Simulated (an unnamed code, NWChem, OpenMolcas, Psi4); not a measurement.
# What PBE and CCSD(T) cost for C3H6O

C3H6O has 10 atoms, and is taken here with a charge of +1 and with spin multiplicity 2. A run at the CCSD(T)/cc-pVDZ level (86 basis functions) finished in 83 s in the unnamed code, on 1 thread of an Arm Neoverse V2.

Neighbour distances: C–O 1.21 Å, C–C 1.51 Å, C–H 1.09 Å. Single points, run with the unnamed code. Settings: cc-pVDZ (86 functions); unrestricted. Each run used 1 thread of an Arm Neoverse V2.

| Method | Energy (hartree) | Correlation energy (hartree) | Wall time | Notes |
| --- | --- | --- | --- | --- |
| BLYP | −192.74004 | – | 8.4 s |  |
| PBE | −192.57628 | – | 8.7 s |  |
| r²SCAN | −192.70984 | – | 18 s |  |
| HF | −191.67320 | – | 3.6 s |  |
| B3LYP | −192.81656 | – | 12 s |  |
| HSE06 | −192.58243 | – | 13 s |  |
| PBE0 | −192.59255 | – | 12 s |  |
| B2PLYP | −192.61144 | – | 15 s | 4 frozen orbitals |
| MP2 | −192.21613 | −0.54293 | 3.9 s | 4 frozen orbitals |
| RPA@PBE | −192.55772 | −0.93975 | 16 s | 4 frozen orbitals |
| CCSD(T) | −192.29223 | −0.61903 | 83 s | 4 frozen orbitals |

No ratio to PBE is drawn for the higher levels, because of different settings or searches for a lower state. MP2 gives 88 % of the correlation energy of CCSD(T).

The geometry is the same as above. Single points, computed with Psi4 1.11. Settings: cc-pVDZ (86 functions); unrestricted.

| Method | Energy (hartree) | Correlation energy (hartree) | Notes |
| --- | --- | --- | --- |
| PBE | −192.57628 | – |  |
| r²SCAN | −192.70985 | – |  |
| HF | −191.67320 | – |  |
| PBE0 | −192.59255 | – | also forces |
| B2PLYP | −192.61143 | – | 4 frozen orbitals; density fitting for correlation |
| MP2 | −192.21613 | −0.54293 | 4 frozen orbitals |
| MP3 | −192.25756 | −0.58436 | 4 frozen orbitals |
| CCSD | −192.27324 | −0.60004 | 4 frozen orbitals |

MP2 gives 90 % of the correlation energy of CCSD.

The geometry is the same as above. Single points, run with NWChem 7.3.0. Settings: cc-pVDZ (86 functions); unrestricted.

| Method | Energy (hartree) | Correlation energy (hartree) | Notes |
| --- | --- | --- | --- |
| PBE | −192.57628 | – |  |
| r²SCAN | −192.70984 | – |  |
| HF | −191.67320 | – |  |
| PBE0 | −192.59255 | – |  |
| B2PLYP | −192.61144 | – | 4 frozen orbitals |
| MP2 | −192.21613 | −0.54293 | 4 frozen orbitals |
| CCSD | −192.27324 | −0.60004 | 4 frozen orbitals |

MP2 gives 90 % of the correlation energy of CCSD.

The geometry is the same as above. Single points, computed with OpenMolcas 26.06. Settings: cc-pVDZ (86 functions); unrestricted. Each one ran with 1 thread of an Arm Neoverse V2.

| Method | Energy (hartree) |
| --- | --- |
| PBE | −192.57628 |
| r²SCAN | −192.70983 |
| HF | −191.67320 |
| PBE0 | −192.59255 |

The CCSD(T) run was launched with `dft run molecule.yaml --threads 1 --pin off --max-ram 3480MiB --events-out events.jsonl --progress --plain --runs-dir runs`.

Times are wall-clock times, each measured once on a host shared with other jobs, which makes it rough. The unnamed code was a development build of December 2026, and later builds may differ in speed. Unless noted, its times include a search for a lower state from other starts. The results hold for the settings shown, and need not be converged.
